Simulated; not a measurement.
# What HF and r²SCAN cost for GaSiNH2ClF

GaSiNH2ClF has 7 atoms, and is taken here as neutral and with spin multiplicity 1. A run at the r²SCAN-D4/def2-SVP level (106 basis functions) took 0.97 s, on 2 threads of an Intel Xeon 6975P-C (Granite Rapids). Every run below took under ten seconds.

Neighbour distances include: Ga–Cl 2.60 Å, Ga–N 2.12 Å, Si–Cl 2.11 Å, Si–F 1.61 Å. Single points, run with an electronic-structure code. Hardware for each run: 2 threads of an Intel Xeon 6975P-C (Granite Rapids).

| Method | Basis | Energy (hartree) | HOMO–LUMO gap (eV) | Wall time | Notes |
| --- | --- | --- | --- | --- | --- |
| r²SCAN-D4 | def2-SVP (106 functions) | −2829.76628 | 4.39 | 0.97 s | no search from other starts |
| HF | STO-3G (48 functions) | −2794.05257 | – | 0.64 s |  |

No cost ratio is given, since the runs differ in settings.

The r²SCAN-D4/def2-SVP run was launched with `dft run input.yaml --threads 2 --pin off --max-ram 4350MiB --events-out events.jsonl --progress --plain --runs-dir runs`.

Each time is the wall time of a single run on a shared host, where other jobs can slow it. The program was a development build of December 2026, and later builds may differ in speed. Unless noted, its times include a search for a lower state from other starts. Results belong to these settings; their convergence is not shown here.
